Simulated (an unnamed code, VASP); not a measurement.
# What PBE and r²SCAN cost for LiZnSO4F

The system is a periodic cell of composition LiZnSO4F. A run at the r²SCAN level (32 atoms, 3×3×3 k mesh) finished in 99 s in the unnamed code, on 1 thread of an Arm Neoverse V2.

Cell: 32 atoms, space group Pnma, edges of 7.565, 6.375 and 7.579 Å, angles of 90°, 11.42 Å³ per atom. Single points with forces, stress, populations and field gradients, run with the unnamed code. Settings: a 3×3×3 k mesh; no spin polarisation. Hardware for each run: 1 thread of an Arm Neoverse V2.

| Method | Basis | Gap (eV) | Pressure (GPa) | Largest force (eV/Å) | Wall time |
| --- | --- | --- | --- | --- | --- |
| PBE | PAW, 420 eV | 4.29 | 0.6 | 0.400 | 53 s |
| r²SCAN | PAW, 500 eV | 5.00 | −5.2 | 0.499 | 99 s |

No cost ratio is given, since the runs differ in settings.

The cell is the same as above. Single point with forces, stress and field gradients, computed with VASP 6.6.1. Settings: plane waves to 520 eV with PAW (F, Li_sv, O, S, Zn); a 3×3×3 k mesh; no spin polarisation; r²SCAN on one NVIDIA H100 GPU and 1 MPI rank on an Intel Xeon Platinum 8481C (Sapphire Rapids). Result: gap 4.98 eV, largest force 0.624 eV/Å.

The forces show that the atoms are well away from equilibrium.

The r²SCAN (unnamed code) run was launched with `dft run input.yaml --threads 1 --pin off --max-ram 2560MiB --backend cpu --events-out ev --progress --plain --runs-dir out`.

Each time is the wall time of a single run on a host shared with other jobs, which makes it rough. The unnamed code was a development build of December 2026, and later builds may differ in speed. Gaps are read on the k mesh, which can miss the band edges. The results hold for the settings shown, and need not be converged.
